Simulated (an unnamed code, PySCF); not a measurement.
# C2H5ClGe: results and run times by method

C2H5ClGe (SMILES C[CH2][Ge][Cl]) has 9 atoms, and is taken here as neutral and with spin multiplicity 1.

Neighbour distances: Ge–Cl 2.20 Å, Ge–C 1.99 Å, C–C 1.52 Å, C–H 1.09 to 1.10 Å. Single points, computed with PySCF 2.14.0. Each one ran with 1 thread of an Intel Xeon at 2.7 GHz.

| Method | Basis | Energy (hartree) | HOMO–LUMO gap (eV) | Dipole (D) | Wall time | Notes |
| --- | --- | --- | --- | --- | --- | --- |
| PBE | pcseg-1 (98 functions) | −2615.58043 | 2.25 | 2.32 | 53 s | also forces |
| HF | def2-SVP (103 functions) | −2613.07481 | 9.67 | 2.36 | 18 s | also forces |
| B3LYP | def2-SVP (103 functions) | −2616.05043 | 3.73 | 1.98 | 41 s | also forces |
| PBE0 | def2-SVP (103 functions) | −2615.47764 | 4.14 | 2.11 | 40 s | also forces |
| G₀W₀@PBE0 | def2-SVP (103 functions) | – | 8.17 | – | 94 s |  |

At the same numerical settings on the same kind of machine, PBE0/def2-SVP took about 2.2 times as long as HF/def2-SVP. No ratio to HF/def2-SVP is drawn for G₀W₀@PBE0/def2-SVP, since the runs differ in settings. The GW gap is that between quasiparticle levels.

Another geometry was used too. Neighbour distances: Ge–Cl 2.21 Å, Ge–C 2.00 Å, C–C 1.52 Å, C–H 1.10 to 1.11 Å. Single points, computed with the unnamed code. Hardware for each run: 2 threads of an Arm Neoverse N1.

| Method | Basis | Energy (hartree) | Correlation energy (hartree) | HOMO–LUMO gap (eV) | Dipole (D) | Notes |
| --- | --- | --- | --- | --- | --- | --- |
| PBE0 | def2-TZVPD (219 functions) | −2615.98452 | – | 4.04 | 2.40 | also forces |
| MP2 | def2-TZVPP (222 functions) | −2614.35572 | −0.77104 | – | – | 16 frozen orbitals |
| CCSD(T) | def2-SVP (103 functions) | −2613.76489 | −0.68967 | – | – | 16 frozen orbitals |

No ratio to PBE0/def2-TZVPD is drawn for MP2/def2-TZVPP or CCSD(T)/def2-SVP, since the runs differ in settings.

The CCSD(T)/def2-SVP run was launched with `dft run input.yaml --threads 2 --pin off --max-ram 4350MiB --events-out events.jsonl --progress --plain --runs-dir runs`.

Each time is the wall time of a single run on a shared host, where other jobs can slow it. The results hold for the settings shown, and need not be converged.
